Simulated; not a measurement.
The cost of calculations on CH7NSiSn

CH7NSiSn (SMILES [CH3][SnH]1[NH][SiH2]1) has 11 atoms, and is taken here as neutral and with spin multiplicity 1. A run at the CCSD(T)/def2-TZVPP level (252 basis functions) needed 49 s, on 4 threads of an AMD EPYC 9R45 (Zen 5). Every run below took under a minute.

Neighbour distances include: Sn–Si 2.47 Å, Sn–N 2.10 Å, Sn–C 2.14 Å, Si–N 1.70 Å. Single points, run with an electronic-structure code. Settings: core potential. Each one ran with 4 threads of an AMD EPYC 9R45 (Zen 5).

Method     Basis                       Energy (hartree)  Correlation energy (hartree)  HOMO–LUMO gap (eV)  Dipole (D)  Wall time  Notes
PBE-D4     def2-TZVPP (252 functions)  −600.61700        –                             3.63                0.88        0.95 s     also forces
r²SCAN-D4  def2-TZVPP (252 functions)  −600.89042        –                             4.04                0.84        1.6 s      also forces
PBE0-D4    def2-TZVPP (252 functions)  −600.66476        –                             5.45                –           1.1 s
ωB97M-V    def2-TZVPP (252 functions)  −600.76507        –                             9.12                0.68        3.8 s      also forces
ωB97X-V    def2-TZVPP (252 functions)  −600.79504        –                             9.50                –           2.8 s
B2PLYP     def2-TZVPP (252 functions)  −600.47390        –                             –                   –           2.0 s      11 frozen orbitals
MP2        def2-QZVPP (476 functions)  −599.80512        −1.09368                      –                   –           7.0 s      11 frozen orbitals
CCSD(T)    def2-TZVPP (252 functions)  −599.60459        −0.90906                      –                   –           49 s       11 frozen orbitals

With matching settings and hardware, B2PLYP/def2-TZVPP took about 1.9 times as long as PBE0-D4/def2-TZVPP, and CCSD(T)/def2-TZVPP about 45 times. No ratio to PBE0-D4/def2-TZVPP is drawn for MP2/def2-QZVPP, since the runs differ in settings.

The CCSD(T)/def2-TZVPP run was launched with:
    dft run in.yaml --threads 4 --pin off --events-out ev --progress --plain --max-ram 10444MiB

Each time is the wall time of a single run on a shared host, where other jobs can slow it. The program was a development build of December 2026, and later builds may differ in speed. Unless noted, its times include a search for a lower state from other starts. Results belong to these settings; their convergence is not shown here.
